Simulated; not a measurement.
Timings for VGa34N36: PBE, HSE06 and more

The system is a supercell of composition VGa34N36 with a charge of +1 per cell. A run at the HSE06 level (71 atoms, 1×1×1 shifted k mesh) took 36 s, on one NVIDIA H100 GPU and 4 threads of an AMD EPYC 7R13 (Zen 3), building on an earlier run.

Cell: 71 atoms, edges of 9.656, 9.656 and 10.487 Å, angles of 90°, 90° and 120°, 11.93 Å³ per atom. Single points with forces, computed with an electronic-structure code. Settings: no spin polarisation. Hardware for each run: one NVIDIA H100 GPU and 4 threads of an AMD EPYC 7R13 (Zen 3).

Method  Basis                         k mesh         Gap (eV)  Largest force (eV/Å)  Wall time  Notes
PBE     PAW (an earlier set), 420 eV  2×2×2 shifted  0.15      0.210                 17 s       started from an earlier run; also populations and analysis of states
r²SCAN  PAW (an earlier set), 500 eV  2×2×2 shifted  0.16      0.267                 7.1 s
HSE06   PAW (an earlier set), 420 eV  1×1×1 shifted  0.47      0.865                 36 s       started from an earlier run; also populations and analysis of states

No ratio to PBE is drawn for r²SCAN or HSE06, since the runs differ in settings. At one k point in this cell, the results of HSE06 may be off.

Each time is the wall time of a single run on a host shared with other jobs, which makes it rough. Other jobs may have used the GPU too. The program was a development build of December 2026, and later builds may differ in speed. Gaps lie between the cell's highest filled and lowest empty level on the k mesh. The 1×1×1 mesh is coarse, and a denser one would cost more. Results belong to these settings; their convergence is not shown here.
